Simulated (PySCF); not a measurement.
# How long does PBE0 take for C12H24O6?

C12H24O6 (SMILES C1COCCOCCOCCOCCOCCO1) has 42 atoms, and is taken here as neutral and with spin multiplicity 1. An NMR calculation at the PBE0/pcSseg-2 level (984 basis functions) finished in 87 s in PySCF, on 4 threads of an Arm Neoverse V1. Every run below took under five minutes.

Neighbour distances: C–O 1.39 to 1.40 Å, C–C 1.50 to 1.52 Å, C–H 1.10 to 1.11 Å. NMR calculations, computed with PySCF 2.14.0 (with in-house routines). Settings: pcSseg-2 (984 functions); density fitting. Each one ran with 4 threads of an Arm Neoverse V1.
- KT3: 46 s; mean C shielding 108.0 ppm, mean H shielding 27.69 ppm, HOMO–LUMO gap 5.22 eV
- PBE0: 87 s; mean C shielding 110.8 ppm, mean H shielding 27.66 ppm, HOMO–LUMO gap 7.38 eV

No cost ratio is given, since the runs differ in settings.

Times are wall-clock times, each measured once on a host shared with other jobs, which makes it rough. Results belong to these settings; their convergence is not shown here.
